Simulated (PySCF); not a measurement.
The cost of calculations on C5H5F3

C5H5F3 (SMILES FC(F)=C(F)C1CC1) has 13 atoms, and is taken here as neutral and with spin multiplicity 1. An NMR calculation at the PBE0/pcSseg-1 level (161 basis functions) took 18 s in PySCF, on 1 thread of an Arm Neoverse V1. Every run below took under a minute.

Neighbour distances: C–F 1.33 to 1.35 Å, C–C 1.33 to 1.51 Å, C–H 1.08 Å. NMR calculations, computed with PySCF 2.14.0 (with in-house routines). Settings: pcSseg-1 (161 functions); density fitting. Each run used 1 thread of an Arm Neoverse V1.

Method     Mean C shielding (ppm)  Mean H shielding (ppm)  HOMO–LUMO gap (eV)  Wall time  Notes
BHandHLYP  121.4                   30.89                   9.87                15 s
PBE0       121.1                   30.71                   7.57                18 s       also field gradients

No ratio is drawn from the two times, since the runs differ in settings.

Times are wall-clock times, each measured once on a shared host, where other jobs can slow it. Results belong to these settings; their convergence is not shown here.
